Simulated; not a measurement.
# What PBE and PBE0 cost for CH7BClN

CH7BClN has 11 atoms, and is taken here as neutral and with spin multiplicity 1. A geometry optimisation at the PBE0-D4/6-31G* level (78 basis functions) needed 66 s, on 1 thread of an Arm Neoverse V1. Every run below took under five minutes.

Neighbour distances at the start include: B–Cl 1.75 Å, C–N 1.45 Å, N–H 1.01 to 1.04 Å, C–H 1.09 to 1.10 Å. No bond of normal length joins BH2Cl and CH5N, which come within 1.88 Å. Geometry optimisation, computed with an electronic-structure code. Settings: 6-31G* (78 functions). PBE0-D4 took 66 s on 1 thread of an Arm Neoverse V1. Result: energy −581.85612 hartree, dipole 6.50 D.

Neighbour distances at the start include: B–Cl 1.77 Å, C–N 1.46 Å, N–H 1.03 to 1.04 Å, C–H 1.10 to 1.11 Å. No bond of normal length joins BH2Cl and CH5N, which come within 1.87 Å. Geometry optimisation, computed with an electronic-structure code. Settings: 6-31G* (78 functions). PBE took 37 s on 1 thread of an Arm Neoverse V2. Result: energy −581.78521 hartree, dipole 6.51 D.

The PBE0-D4 run was launched with `dft run input.yaml --threads 1 --pin off --max-ram 2048MiB --backend cpu --events-out ev --progress --plain --runs-dir out`.

Times are wall-clock times, each measured once on a shared host, where other jobs can slow it. The program was a development build of December 2026, and later builds may differ in speed. Unless noted, its times include a search for a lower state from other starts. Results belong to these settings; their convergence is not shown here.
